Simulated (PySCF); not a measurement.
# Timings for C4H8NO: PBE0, B3LYP and more

C4H8NO (SMILES C=C([O-])N(C)C) has 14 atoms, and is taken here with a charge of −1 and with spin multiplicity 1. A run at the B3LYP-D3(BJ)/ma-def2-TZVP level (258 basis functions) finished in 12 s in PySCF, on 1 thread of an AMD EPYC 7B13 (Zen 3).

Neighbour distances: C–O 1.26 Å, C–N 1.43 to 1.45 Å, C–C 1.40 Å, C–H 1.09 to 1.12 Å. Single points, computed with PySCF 2.14.0 (with in-house routines). Settings: ma-def2-TZVP (258 functions); density fitting. Each one ran with 1 thread of an AMD EPYC 7B13 (Zen 3).

| Method | Energy (hartree) | HOMO–LUMO gap (eV) | Wall time |
| --- | --- | --- | --- |
| B3LYP-D3(BJ) | −287.35437 | 2.52 | 12 s |
| PBE0-D3(BJ) | −286.99845 | 2.88 | 13 s |
| ωB97X-D3(BJ) | −287.43985 | 6.10 | 14 s |

The highest filled level lies above zero in at least one run, where the extra charge is then held only by the finite basis.

Times are wall-clock times, each measured once on a shared host, where other jobs can slow it. Results belong to these settings; their convergence is not shown here.
